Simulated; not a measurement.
What HF and r²SCAN cost for C4H6Li

C4H6Li has 11 atoms, and is taken here with a charge of +1 and with spin multiplicity 1. A run at the r²SCAN-D4/def2-SVP level (95 basis functions) finished in 1.6 s, on 2 threads of an Arm Neoverse V2. Every run below took under ten seconds.

Neighbour distances: C–C 1.33 to 1.52 Å, Li–C 2.23 to 2.28 Å, C–H 1.08 to 1.09 Å. Single points, run with an electronic-structure code. Hardware for each run: 2 threads of an Arm Neoverse V2.

Method     Basis                    Energy (hartree)  Wall time  Notes
r²SCAN-D4  def2-SVP (95 functions)  −163.06108        1.6 s      no search from other starts
HF         STO-3G (31 functions)    −160.21689        0.10 s

No ratio is drawn from the two times, since the runs differ in settings.

The r²SCAN-D4/def2-SVP run was launched with:
    dft run input.yaml --threads 2 --pin off --max-ram 4350MiB --events-out events.jsonl --progress --plain --runs-dir runs

Times are wall-clock times, each measured once on a host shared with other jobs, which makes it rough. The times of the program are those of a development build of December 2026. Unless noted, its times include a search for a lower state from other starts. Results belong to these settings; their convergence is not shown here.
